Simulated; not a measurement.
What r²SCAN and CCSD(T) cost for C4H9AlO

C4H9AlO has 15 atoms, and is taken here as neutral and with spin multiplicity 1. A run at the CCSD(T)/def2-SVP level (133 basis functions) finished in 31 s, on 2 threads of an Arm Neoverse V2. Every run below took under a minute.

Neighbour distances include: Al–O 1.72 Å, Al–C 1.94 Å, C–O 1.34 Å, C–C 1.34 to 1.49 Å. Single points, computed with an electronic-structure code. Each one ran with 2 threads of an Arm Neoverse V2.

Method   Basis                       Energy (hartree)  Correlation energy (hartree)  Wall time  Notes
MP2      def2-TZVPP (323 functions)  −474.61440        −0.99126                      12 s       10 frozen orbitals
CCSD(T)  def2-SVP (133 functions)    −474.16538        −0.89152                      31 s       10 frozen orbitals

No cost ratio is given, since the runs differ in settings.

Another geometry was used too. Neighbour distances include: Al–O 1.66 Å, Al–C 1.99 Å, C–O 1.35 Å, C–C 1.33 to 1.49 Å. Single point, run with an electronic-structure code. Settings: def2-SVP (133 functions); no search from other starts. r²SCAN-D4 took 3.0 s on 2 threads of an Arm Neoverse V2. Result: energy −475.10423 hartree, HOMO–LUMO gap 4.39 eV.

The CCSD(T)/def2-SVP run was launched with:
    dft run input.yaml --threads 2 --pin off --max-ram 5220MiB --events-out events.jsonl --progress --plain --runs-dir runs

Each time is the wall time of a single run on a shared host, where other jobs can slow it. The times of the program are those of a development build of December 2026. Unless noted, its times include a search for a lower state from other starts. The results hold for the settings shown, and need not be converged.
